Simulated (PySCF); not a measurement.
# What B97-2 and PBE0 cost for C8H9N

C8H9N (SMILES CN=Cc1ccccc1) has 18 atoms, and is taken here as neutral and with spin multiplicity 1. A TDDFT calculation at the PBE0/def2-SVPD level (252 basis functions) needed 64 s in PySCF, on 1 thread of an Arm Neoverse V1. Every run below took under five minutes.

Neighbour distances: C–N 1.26 to 1.42 Å, C–C 1.38 to 1.45 Å, C–H 1.08 to 1.10 Å. TDDFT calculation with polarisability, computed with PySCF 2.14.0 (with in-house routines). Settings: def2-SVPD (252 functions); density fitting. PBE0 (6 singlets and 2 triplets) took 64 s on 1 thread of an Arm Neoverse V1. Result: lowest singlet excitation 4.35 eV, HOMO–LUMO gap 5.67 eV.

Neighbour distances: C–N 1.26 to 1.42 Å, C–C 1.38 to 1.45 Å, C–H 1.08 to 1.10 Å. NMR calculation with field gradients, run with PySCF 2.14.0 (with in-house routines). Settings: pcSseg-1 (198 functions); density fitting; continuum solvent, chloroform. B97-2 took 28 s on 1 thread of an Arm Neoverse V1. Result: mean C shielding 59.6 ppm, mean H shielding 25.14 ppm, HOMO–LUMO gap 5.45 eV.

Times are wall-clock times, each measured once on a shared host, where other jobs can slow it. Results belong to these settings; their convergence is not shown here.
